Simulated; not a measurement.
# CaF3: results and run times by method

The system is a crystal of composition CaF3. A relaxation of cell and atoms at the r²SCAN level (8 atoms, 6×6×6 k mesh) finished in 7.0 min, on 1 thread of an Intel Xeon 6975P-C (Granite Rapids). Every run below took under ten minutes.

Starting cell: 8 atoms, space group R-3c, edges of 5.217 Å, angles of 58.7°, 12.17 Å³ per atom. Relaxation of cell and atoms, run with an electronic-structure code. Further output: populations. Settings: plane waves to 500 eV with PAW; a 6×6×6 k mesh; spin-polarised. r²SCAN took 7.0 min on 1 thread of an Intel Xeon 6975P-C (Granite Rapids). Result: relaxed volume 10.99 Å³/atom, no gap, net moment 2.00 μB.

Starting cell: 8 atoms, space group Pm-3n, edges of 4.871 Å, angles of 90°, 14.44 Å³ per atom. Relaxation of cell and atoms, computed with an electronic-structure code. Further output: populations. Settings: plane waves to 420 eV with PAW; a 4×4×4 k mesh; spin-polarised. PBE took 74 s on 1 thread of an Arm Neoverse N1. Result: relaxed volume 11.60 Å³/atom, no gap, net moment 2.00 μB.

The r²SCAN run was launched with `dft run input.yaml --threads 1 --pin off --max-ram 3072MiB --backend cpu --events-out ev --progress --plain --runs-dir out`.

Each time is the wall time of a single run on a shared host, where other jobs can slow it. The times of the program are those of a development build of December 2026. Some runs may not have reached the lowest state. The results hold for the settings shown, and need not be converged.
